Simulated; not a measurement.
# CH4Al2N: results and run times by method

CH4Al2N (SMILES C[N]1[Al][AlH]1) has 8 atoms, and is taken here as neutral and with spin multiplicity 2. A run at the r²SCAN-D4/def2-SVP level (84 basis functions) needed 3.6 s, on 2 threads of an Arm Neoverse V1.

Neighbour distances include: Al–Al 2.55 Å, Al–N 1.85 to 1.86 Å, C–N 1.47 Å, Al–H 1.62 Å. Single points, run with an electronic-structure code. Settings: unrestricted. Hardware for each run: 2 threads of an Arm Neoverse V1.

| Method | Basis | Energy (hartree) | Wall time | Notes |
| --- | --- | --- | --- | --- |
| r²SCAN-D4 | def2-SVP (84 functions) | −579.76762 | 3.6 s | no search from other starts |
| HF | STO-3G (32 functions) | −571.40647 | 0.24 s |  |

No cost ratio is given, since the runs differ in settings.

The r²SCAN-D4/def2-SVP run was launched with `dft run input.yaml --threads 2 --pin off --max-ram 4350MiB --events-out events.jsonl --progress --plain --runs-dir runs`.

Each time is the wall time of a single run on a shared host, where other jobs can slow it. The program was a development build of December 2026, and later builds may differ in speed. Unless noted, its times include a search for a lower state from other starts. Results belong to these settings; their convergence is not shown here.
